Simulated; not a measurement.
# How long does r²SCAN take for Ga26BiAs27?

The system is a supercell of composition Ga26BiAs27. A run at the r²SCAN level (54 atoms, 2×2×2 k mesh) took 2.4 min, on 4 threads of an Arm Neoverse V1. Every run below took under five minutes.

Starting cell: 54 atoms, edges of 11.993 Å, angles of 60°, 22.59 Å³ per atom. Relaxation of the atoms, computed with an electronic-structure code. Further output: populations and field gradients. Settings: plane waves to 420 eV with PAW; a 2×2×2 k mesh; no spin polarisation. PBE took 3.6 min on 4 threads of an Arm Neoverse V1. Result: no gap.

Cell: 54 atoms, edges of 11.993 Å, angles of 60°, 22.59 Å³ per atom. Its atoms' positions may differ from those above. Single point with forces, stress, populations and field gradients, computed with an electronic-structure code. Settings: plane waves to 500 eV with PAW; a 2×2×2 k mesh; no spin polarisation. r²SCAN took 2.4 min on 4 threads of an Arm Neoverse V1. Result: gap 0.02 eV, pressure 2.1 GPa, largest force 0.102 eV/Å.

The r²SCAN run was launched with `dft run input.yaml --threads 4 --pin off --max-ram 10240MiB --backend cpu --events-out ev --progress --plain --runs-dir out`.

Each time is the wall time of a single run on a shared host, where other jobs can slow it. The program was a development build of December 2026, and later builds may differ in speed. Gaps lie between the cell's highest filled and lowest empty level on the k mesh. Results belong to these settings; their convergence is not shown here.
